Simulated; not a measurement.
# What PBE and CCSDT(Q) cost for CHGeN

CHGeN has 4 atoms, and is taken here with a charge of +1 and with spin multiplicity 4, which need not be its ground state. A run at the CCSDT(Q)/cc-pVDZ level (60 basis functions) took 1.7 min, on 1 thread of an Arm Neoverse V2. Every run below took under five minutes.

Neighbour distances: Ge–N 1.71 Å, Ge–C 1.76 Å, C–H 1.08 Å. Single points, run with an electronic-structure code. Settings: cc-pVDZ (60 functions); unrestricted. Each run used 1 thread of an Arm Neoverse V2.

| Method | Energy (hartree) | Correlation energy (hartree) | Wall time | Notes |
| --- | --- | --- | --- | --- |
| PBE | −2169.42083 | – | 11 s |  |
| revPBE | −2169.67251 | – | 9.0 s |  |
| r²SCAN | −2169.78729 | – | 25 s |  |
| HF | −2167.74927 | – | 5.5 s |  |
| B3LYP | −2169.88727 | – | 9.0 s |  |
| PBE0 | −2169.47166 | – | 8.0 s |  |
| ωB97M-V | −2169.69161 | – | 37 s |  |
| B2PLYP | −2169.33275 | – | 11 s | 16 frozen orbitals |
| RPA@PBE | −2168.19094 | −0.51741 | 15 s | 16 frozen orbitals |
| CCSD(T) | −2168.05251 | −0.30325 | 25 s | 16 frozen orbitals |
| CCSDT(Q) | −2168.05773 | −0.30845 | 1.7 min | 16 frozen orbitals |

No ratio to PBE is drawn for the higher levels, because of searches for a lower state. ⟨S²⟩ of the unrestricted determinant reaches 4.31, against 3.75 for a pure spin state. CCSDT(Q) lies 5.22 millihartree below CCSD(T). The T1 diagnostic reaches 0.069, so coupled cluster is less dependable here than usual.

The CCSDT(Q) run was launched with `dft run in.yaml --threads 1 --pin off --events-out ev --progress --plain --max-ram 2393MiB`.

Each time is the wall time of a single run on a host shared with other jobs, which makes it rough. The program was a development build of December 2026, and later builds may differ in speed. Unless noted, its times include a search for a lower state from other starts. The results hold for the settings shown, and need not be converged.
